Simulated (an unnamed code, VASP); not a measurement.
# The cost of calculations on RuBi3

The system is a crystal of composition RuBi3. A relaxation of cell and atoms at the r²SCAN level (4 atoms, 4×4×4 k mesh) finished in 6.0 min in VASP, with 1 MPI rank on an AMD EPYC 9R45 (Zen 5).

Starting cell: 4 atoms, space group Pm-3m, edges of 5.173 Å, angles of 90°, 34.61 Å³ per atom. Relaxation of cell and atoms, computed with VASP 6.6.1. Settings: plane waves to 600 eV with PAW (Bi_d, Ru_pv); a 4×4×4 k mesh; no spin polarisation. r²SCAN took 6.0 min with 1 MPI rank on an AMD EPYC 9R45 (Zen 5). Result: relaxed volume 37.47 Å³/atom, no gap.

The time of r²SCAN includes a first step with PBE, which took 24 s.

Starting cell: 4 atoms, space group Pm-3m, edges of 5.104 Å, angles of 90°, 33.24 Å³ per atom. Relaxation of cell and atoms, computed with the unnamed code. Settings: plane waves to 420 eV with PAW; a 4×4×4 k mesh; no spin polarisation; PBE. Result: relaxed volume 38.34 Å³/atom, no gap.

Each step of the r²SCAN run was launched with `mpirun -np 1 vasp_std > vasp.out`.

Times are wall-clock times, each measured once on a host shared with other jobs, which makes it rough. The results hold for the settings shown, and need not be converged.
